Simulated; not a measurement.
How long does PBE0 take for In2N3?

In2N3 has 5 atoms, and is taken here as neutral and with spin multiplicity 2. A run at the PBE0-D4/def2-TZVPD level (223 basis functions) finished in 24 s, on 4 threads of an Arm Neoverse V1. Every run below took under a minute.

Neighbour distances: In–N 1.90 to 2.41 Å, N–N 1.20 Å. Single points, computed with an electronic-structure code. Settings: def2-TZVPD (223 functions); unrestricted; no search from other starts; core potential. Hardware for each run: 4 threads of an Arm Neoverse V1.

Method     Energy (hartree)  Wall time  Notes
PBE-D4     −544.29600        11 s       started from an earlier run
r²SCAN-D4  −544.50574        24 s       started from an earlier run
PBE0-D4    −544.25501        24 s

No ratio to PBE-D4 is drawn for r²SCAN-D4 or PBE0-D4, because of different settings or a start from an earlier run. ⟨S²⟩ of the unrestricted determinant reaches 1.11, against 0.75 for a pure spin state.

The PBE0-D4 run was launched with:
    dft run in.yaml --threads 4 --pin off --events-out ev --progress --plain --max-ram 4787MiB

Each time is the wall time of a single run on a shared host, where other jobs can slow it. The times of the program are those of a development build of December 2026. The results hold for the settings shown, and need not be converged.
